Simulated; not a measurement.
The cost of calculations on CH5FSnZn

CH5FSnZn (SMILES [CH3][SnH2][Zn][F]) has 9 atoms, and is taken here as neutral and with spin multiplicity 1. A run at the CCSD(T)/def2-TZVPP level (246 basis functions) needed 2.3 min, on 4 threads of an Intel Xeon Platinum 8488C (Sapphire Rapids). Every run below took under five minutes.

Neighbour distances include: Zn–Sn 2.54 Å, Sn–C 2.15 Å, Zn–F 1.77 Å, Sn–H 1.71 Å. Single points, computed with an electronic-structure code. Settings: core potential. Hardware for each run: 4 threads of an Intel Xeon Platinum 8488C (Sapphire Rapids).

Method        Basis                       Energy (hartree)  Correlation energy (hartree)  HOMO–LUMO gap (eV)  Dipole (D)  Wall time  Notes
LDA           def2-TZVPP (246 functions)  −2130.48571       –                             5.13                –           1.1 s
BLYP-D4       def2-TZVPP (246 functions)  −2134.76302       –                             5.06                –           1.6 s
B97M-V        def2-TZVPP (246 functions)  −2134.36343       –                             5.37                –           5.5 s
r²SCAN-D4     def2-TZVPP (246 functions)  −2134.75393       –                             5.63                3.07        3.0 s      also forces
CAM-B3LYP-D4  def2-TZVPP (246 functions)  −2134.80837       –                             8.86                –           2.9 s
HSE06-D4      def2-TZVPP (246 functions)  −2134.35632       –                             6.07                –           2.7 s
PBE0-D4       def2-TZVPP (246 functions)  −2134.36687       –                             6.81                –           2.5 s
B2PLYP        def2-TZVPP (246 functions)  −2134.16981       –                             –                   –           4.5 s      15 frozen orbitals
MP2           def2-QZVPP (446 functions)  −2133.07690       −1.55908                      –                   –           15 s       15 frozen orbitals
RPA@PBE       def2-TZVPP (246 functions)  −2133.19063       −1.80928                      –                   –           4.5 s      15 frozen orbitals
CCSD(T)       def2-TZVPP (246 functions)  −2132.74712       −1.28088                      –                   –           2.3 min    15 frozen orbitals

At the same numerical settings on the same kind of machine, B2PLYP/def2-TZVPP took about 4.2 times as long as LDA/def2-TZVPP, RPA@PBE/def2-TZVPP about 4.3 times and CCSD(T)/def2-TZVPP about 130 times. No ratio to LDA/def2-TZVPP is drawn for r²SCAN-D4/def2-TZVPP or MP2/def2-QZVPP, since the runs differ in settings.

The CCSD(T)/def2-TZVPP run was launched with:
    dft run in.yaml --threads 4 --pin off --events-out ev --progress --plain --max-ram 10444MiB

Times are wall-clock times, each measured once on a shared host, where other jobs can slow it. The times of the program are those of a development build of December 2026. Unless noted, its times include a search for a lower state from other starts. The results hold for the settings shown, and need not be converged.
